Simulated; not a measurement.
# What HF and r²SCAN cost for Si3H3F2

Si3H3F2 (SMILES F[SiH2][Si](F)=[SiH]) has 8 atoms, and is taken here as neutral and with spin multiplicity 2. A run at the r²SCAN-D4/def2-SVP level (97 basis functions) needed 2.3 s, on 2 threads of an Intel Xeon 6975P-C (Granite Rapids). Every run below took under ten seconds.

Neighbour distances: Si–Si 2.23 to 2.31 Å, Si–F 1.63 to 1.66 Å, Si–H 1.47 to 1.51 Å. Single points, run with an electronic-structure code. Settings: unrestricted. Each run used 2 threads of an Intel Xeon 6975P-C (Granite Rapids).
- r²SCAN-D4 (def2-SVP, 97 functions; no search from other starts): 2.3 s; energy −1069.37608 hartree
- HF (STO-3G, 40 functions): 0.60 s; energy −1054.54293 hartree

No cost ratio is given, since the runs differ in settings.

The r²SCAN-D4/def2-SVP run was launched with `dft run input.yaml --threads 2 --pin off --max-ram 4350MiB --events-out events.jsonl --progress --plain --runs-dir runs`.

Times are wall-clock times, each measured once on a host shared with other jobs, which makes it rough. The times of the program are those of a development build of December 2026. Unless noted, its times include a search for a lower state from other starts. Results belong to these settings; their convergence is not shown here.
